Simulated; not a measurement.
# Ni4 at 5 levels of theory: results, times and hardware

Ni4 has 4 atoms, and is taken here as neutral and with spin multiplicity 1. A run at the PBE0-D4/def2-TZVP level (180 basis functions) took 8.0 s, on 4 threads of an Intel Xeon 6975P-C (Granite Rapids), building on an earlier run. Every run below took under a minute.

Neighbour distances: Ni–Ni 2.15 to 2.21 Å. Single points, run with an electronic-structure code. Settings: def2-TZVP (180 functions); no search from other starts; started from an earlier run. Each one ran with 4 threads of an Intel Xeon 6975P-C (Granite Rapids).
- PBE-D4 (also forces): 2.5 s; energy −6032.41616 hartree, dipole 0.07 D
- B97M-V: 18 s; energy −6031.96861 hartree, HOMO–LUMO gap 0.17 eV
- r²SCAN-D4: 8.5 s; energy −6033.22451 hartree
- HF: 9.0 s; energy −6026.76844 hartree, HOMO–LUMO gap 6.73 eV
- PBE0-D4: 8.0 s; energy −6032.22029 hartree, HOMO–LUMO gap 2.29 eV

No ratio to PBE-D4 is drawn for B97M-V, r²SCAN-D4 or PBE0-D4, since the runs differ in settings.

The PBE0-D4 run was launched with `dft run in.yaml --threads 4 --pin off --events-out ev --progress --plain --max-ram 8704MiB`.

Each time is the wall time of a single run on a host shared with other jobs, which makes it rough. The program was a development build of December 2026, and later builds may differ in speed. Results belong to these settings; their convergence is not shown here.
